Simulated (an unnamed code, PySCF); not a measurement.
# C3H4F4O: results and run times by method

C3H4F4O (SMILES COC(F)(F)C(F)F) has 12 atoms, and is taken here as neutral and with spin multiplicity 1. An NMR calculation at the PBE0/pcSseg-2 level (344 basis functions) needed 34 s in PySCF, on 1 thread of an AMD EPYC 9R45 (Zen 5).

Neighbour distances: C–F 1.34 to 1.36 Å, C–O 1.34 to 1.43 Å, C–C 1.53 Å, C–H 1.09 Å. NMR calculations, run with PySCF 2.14.0 (with in-house routines). Settings: pcSseg-2 (344 functions); density fitting. Each run used 1 thread of an AMD EPYC 9R45 (Zen 5).
- KT3: 44 s; mean C shielding 84.8 ppm, mean H shielding 27.43 ppm, HOMO–LUMO gap 7.61 eV
- B97-2: 31 s; mean C shielding 86.6 ppm, mean H shielding 27.49 ppm, HOMO–LUMO gap 9.83 eV
- PBE0 (also field gradients): 34 s; mean C shielding 86.5 ppm, mean H shielding 27.38 ppm, HOMO–LUMO gap 10.10 eV
- ωB97X-D: 41 s; mean C shielding 86.3 ppm, mean H shielding 27.50 ppm, HOMO–LUMO gap 13.75 eV

At the same numerical settings on the same kind of machine, ωB97X-D took about as long as KT3. No ratio to KT3 is drawn for PBE0, since the runs differ in settings.

Another geometry was used too. Neighbour distances: C–F 1.34 to 1.37 Å, C–O 1.33 to 1.44 Å, C–C 1.55 Å, C–H 1.09 to 1.10 Å. Single point, run with the unnamed code. Settings: def2-SVP (132 functions); no search from other starts. r²SCAN-D4 result: energy −590.59486 hartree.

The r²SCAN-D4/def2-SVP run was launched with `dft run input.yaml --threads 4 --pin off --max-ram 7830MiB --events-out events.jsonl --progress --plain --runs-dir runs`.

Times are wall-clock times, each measured once on a host shared with other jobs, which makes it rough. The results hold for the settings shown, and need not be converged.
